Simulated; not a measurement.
# The cost of calculations on C2H2OS

C2H2OS (SMILES C=C1OS1) has 6 atoms, and is taken here as neutral and with spin multiplicity 1. A run at the CCSD(T)/def2-TZVPP level (163 basis functions) took 29 s, on 2 threads of an Arm Neoverse V2.

Neighbour distances include: S–O 1.77 Å, C–S 1.71 Å, C–O 1.34 Å, C–C 1.31 Å. Single points, computed with an electronic-structure code. Settings: def2-TZVPP (163 functions). Hardware for each run: 2 threads of an Arm Neoverse V2.

| Method | Energy (hartree) | Correlation energy (hartree) | HOMO–LUMO gap (eV) | Wall time | Notes |
| --- | --- | --- | --- | --- | --- |
| PBE-D4 | −550.47392 | – | – | 1.6 s |  |
| r²SCAN-D4 | −550.69975 | – | – | 3.5 s |  |
| B3LYP-D4 | −550.83165 | – | – | 2.1 s |  |
| PBE0-D4 | −550.49843 | – | 4.78 | 2.2 s |  |
| ωB97M-V | −550.73573 | – | – | 7.0 s |  |
| CCSD(T) | −550.03321 | −0.77956 | – | 29 s | 8 frozen orbitals |

With matching settings and hardware, r²SCAN-D4 took about 2.2 times as long as PBE-D4, ωB97M-V about 4.4 times and CCSD(T) about 18 times.

The CCSD(T) run was launched with `dft run in.yaml --threads 2 --pin off --events-out ev --progress --plain --max-ram 4352MiB`.

Each time is the wall time of a single run on a host shared with other jobs, which makes it rough. The program was a development build of December 2026, and later builds may differ in speed. Unless noted, its times include a search for a lower state from other starts. The results hold for the settings shown, and need not be converged.
